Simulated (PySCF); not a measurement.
# C14H18O2 at 3 levels of theory: results, times and hardware

C14H18O2 (SMILES Cc1cc(C=O)cc(C2CCCCC2)c1O) has 34 atoms, and is taken here as neutral and with spin multiplicity 1. An NMR calculation at the B3LYP/pcSseg-1 level (362 basis functions) finished in 2.8 min in PySCF, on 1 thread of an Intel Xeon Platinum 8375C (Ice Lake).

Neighbour distances: C–O 1.21 to 1.36 Å, C–C 1.38 to 1.53 Å, O–H 0.97 Å, C–H 1.08 to 1.11 Å. NMR calculations, computed with PySCF 2.14.0 (with in-house routines). Settings: pcSseg-1 (362 functions); density fitting. Each one ran with 1 thread of an Intel Xeon Platinum 8375C (Ice Lake).
- PBE: 5.1 min; mean C shielding 93.3 ppm, mean H shielding 28.41 ppm, HOMO–LUMO gap 3.24 eV
- B3LYP: 2.8 min; mean C shielding 91.1 ppm, mean H shielding 28.65 ppm, HOMO–LUMO gap 4.93 eV
- PBE0: 3.7 min; mean C shielding 97.4 ppm, mean H shielding 28.52 ppm, HOMO–LUMO gap 5.32 eV

At the same numerical settings on the same kind of machine, PBE0 took about 0.73 times as long as PBE. A ratio under one can come from fewer iterations or a quieter host.

Each time is the wall time of a single run on a shared host, where other jobs can slow it. Results belong to these settings; their convergence is not shown here.
